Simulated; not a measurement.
# Timings for CH3FOSi: HF and B3LYP

CH3FOSi has 7 atoms, and is taken here with a charge of −1 and with spin multiplicity 2. A run at the B3LYP/6-31G* level (70 basis functions) finished in 10 s, on 1 thread of an Arm Neoverse V1. Every run below took under a minute.

Neighbour distances: Si–F 1.62 Å, Si–O 1.63 Å, C–O 1.42 Å, C–H 1.09 Å. Single points, computed with an electronic-structure code. Settings: unrestricted. Hardware for each run: 1 thread of an Arm Neoverse V1.
- HF (3-21G, 46 functions): 0.70 s; energy −500.17499 hartree
- B3LYP (6-31G*, 70 functions): 10 s; energy −504.49506 hartree

No cost ratio is given, since the runs differ in settings. The highest filled level lies above zero in at least one run, where the extra charge is then held only by the finite basis.

The B3LYP/6-31G* run was launched with `dft run job.yaml --threads 1 --pin off --max-ram 2610MiB --events-out events.jsonl --progress --plain --runs-dir runs`.

Each time is the wall time of a single run on a shared host, where other jobs can slow it. The times of the program are those of a development build of December 2026. Unless noted, its times include a search for a lower state from other starts. Results belong to these settings; their convergence is not shown here.
